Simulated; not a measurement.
# Timings for Cd17Te15: PBE, HSE06 and more

The system is a supercell of composition Cd17Te15 with a charge of −2 per cell. A run at the HSE06 level (32 atoms, 1×1×1 shifted k mesh) needed 88 s, on one NVIDIA H100 GPU and 2 threads of an AMD EPYC 7R13 (Zen 3), building on an earlier run. Every run below took under five minutes.

Cell: 32 atoms, edges of 11.356 Å, angles of 109.5°, 35.23 Å³ per atom. Single points with forces, run with an electronic-structure code. Settings: a 1×1×1 shifted k mesh; spin-polarised; total moment held. Hardware for each run: one NVIDIA H100 GPU and 2 threads of an AMD EPYC 7R13 (Zen 3).
- PBE (plane waves to 550 eV with PAW (an earlier set)): 15 s; gap 0.21 eV, largest force 0.018 eV/Å, net moment 2.00 μB
- r²SCAN (plane waves to 500 eV with PAW (an earlier set)): 8.3 s; gap 0.43 eV, largest force 0.163 eV/Å, net moment 2.00 μB
- HSE06 (plane waves to 420 eV with PAW (an earlier set); started from an earlier run; also populations, field gradients and analysis of states): 88 s; largest force 0.180 eV/Å

No ratio to PBE is drawn for r²SCAN or HSE06, since the runs differ in settings. At one k point in this cell, the results of HSE06 may be off.

Each time is the wall time of a single run on a host shared with other jobs, which makes it rough. Other jobs may have used the GPU too. The times of the program are those of a development build of December 2026. With spin, its times can include a search for a lower state. Gaps lie between the cell's highest filled and lowest empty level on the k mesh. Results belong to these settings; their convergence is not shown here.
